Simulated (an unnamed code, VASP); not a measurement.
# Timings for Zn24CF48: r²SCAN

The system is a supercell of composition Zn24CF48. A run at the r²SCAN level (73 atoms, 1×1×1 shifted k mesh) needed 6.5 s in the unnamed code, on one NVIDIA GB300 GPU and 8 threads of an Arm Neoverse V2.

Cell: 73 atoms, edges of 9.434, 9.434 and 9.386 Å, angles of 90°, 11.44 Å³ per atom. Single point with forces, populations and analysis of states, computed with the unnamed code. Settings: plane waves to 500 eV with PAW; a 1×1×1 shifted k mesh; no spin polarisation; symmetry off. r²SCAN took 6.5 s on one NVIDIA GB300 GPU and 8 threads of an Arm Neoverse V2. Result: gap 2.44 eV, largest force 0.293 eV/Å.

Cell: 73 atoms, edges of 9.434, 9.434 and 9.386 Å, angles of 90°, 11.44 Å³ per atom. Its atoms' positions may differ from those above. Single point with forces and stress, computed with VASP 6.6.1. Settings: plane waves to 520 eV with PAW (C, F, Zn); a 1×1×1 shifted k mesh; no spin polarisation; symmetry off; PBEsol. Result: gap 1.86 eV, pressure 2.2 GPa, largest force 0.357 eV/Å.

The r²SCAN run was launched with `dft run in.yaml --threads 8 --pin off --max-ram 118750MiB --runs-dir r --events-out ev --progress --plain --backend cuda --devices 0,`.

Each time is the wall time of a single run on a shared host, where other jobs can slow it. Other jobs may have used the GPU too. The times of the unnamed code are those of a development build of December 2026. Gaps lie between the cell's highest filled and lowest empty level on the k mesh. Results belong to these settings; their convergence is not shown here.
